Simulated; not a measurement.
# How long does PBE0 take for C2H5F3OZr?

C2H5F3OZr has 12 atoms, and is taken here with a charge of −1 and with spin multiplicity 2. A run at the PBE0/def2-SVPD level (206 basis functions) needed 11 s, on 2 threads of an Arm Neoverse V2. Every run below took under a minute.

Neighbour distances include: Zr–F 1.91 Å, Zr–O 1.89 Å, C–O 1.40 Å, C–C 1.51 Å. Single point, run with an electronic-structure code. Settings: def2-SVPD (206 functions); unrestricted; no search from other starts; core potential. PBE0 took 11 s on 2 threads of an Arm Neoverse V2. Result: energy −500.53664 hartree.

Neighbour distances include: Zr–F 1.91 Å, Zr–O 1.89 Å, C–O 1.40 Å, C–C 1.51 Å. Single point with forces, run with an electronic-structure code. Settings: def2-mTZVPP (192 functions); unrestricted; core potential. PBEsol-D4 took 13 s on 4 threads of an Arm Neoverse V1. Result: energy −499.49793 hartree.

The PBE0/def2-SVPD run was launched with `dft run input.yaml --threads 2 --pin off --max-ram 6090MiB --events-out events.jsonl --progress --plain --runs-dir runs`.

Times are wall-clock times, each measured once on a host shared with other jobs, which makes it rough. The program was a development build of December 2026, and later builds may differ in speed. Unless noted, its times include a search for a lower state from other starts. Results belong to these settings; their convergence is not shown here.
